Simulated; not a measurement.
What BLYP and CCSD(T) cost for CH3BFN

CH3BFN (SMILES FC1BN1) has 7 atoms, and is taken here as neutral and with spin multiplicity 1. A run at the CCSD(T)/def2-TZVPP level (166 basis functions) finished in 32 s, on 2 threads of an Arm Neoverse V1. Every run below took under a minute.

Neighbour distances include: C–F 1.38 Å, C–N 1.42 Å, B–N 1.35 Å, B–C 1.55 Å. Single points, run with an electronic-structure code. Each one ran with 2 threads of an Arm Neoverse V1.

Method      Basis                       Energy (hartree)  Correlation energy (hartree)  HOMO–LUMO gap (eV)  Dipole (D)  Wall time  Notes
BLYP-D4     def2-TZVPP (166 functions)  −219.37177        –                             5.30                –           1.6 s
revPBE-D4   def2-TZVPP (166 functions)  −219.36106        –                             5.30                –           1.5 s
B97M-V      def2-TZVPP (166 functions)  −219.38014        –                             5.99                –           7.0 s
r²SCAN-D4   def2-TZVPP (166 functions)  −219.30271        –                             5.90                2.29        3.8 s      also forces
HSE06-D4    def2-TZVPP (166 functions)  −219.16646        –                             6.94                –           2.0 s
PBE0-D4     def2-TZVPP (166 functions)  −219.17748        –                             7.73                –           1.9 s
r²SCANh-D4  def2-TZVPP (166 functions)  −219.29155        –                             6.80                –           3.3 s
PBE-QIDH    def2-TZVPP (166 functions)  −219.14030        –                             –                   –           3.2 s      4 frozen orbitals
MP2         def2-QZVPP (318 functions)  −219.02002        −0.76870                      –                   –           11 s       4 frozen orbitals
RPA@PBE     def2-TZVPP (166 functions)  −219.32219        −1.12245                      –                   –           3.3 s      4 frozen orbitals
CCSD(T)     def2-TZVPP (166 functions)  −219.00085        −0.75953                      –                   –           32 s       4 frozen orbitals

On like hardware and at like settings, PBE-QIDH/def2-TZVPP took about 2.1 times as long as BLYP-D4/def2-TZVPP, RPA@PBE/def2-TZVPP about 2.1 times and CCSD(T)/def2-TZVPP about 21 times. No ratio to BLYP-D4/def2-TZVPP is drawn for r²SCAN-D4/def2-TZVPP or MP2/def2-QZVPP, since the runs differ in settings.

The CCSD(T)/def2-TZVPP run was launched with:
    dft run in.yaml --threads 2 --pin off --events-out ev --progress --plain --max-ram 4352MiB

Each time is the wall time of a single run on a shared host, where other jobs can slow it. The times of the program are those of a development build of December 2026. Unless noted, its times include a search for a lower state from other starts. The results hold for the settings shown, and need not be converged.
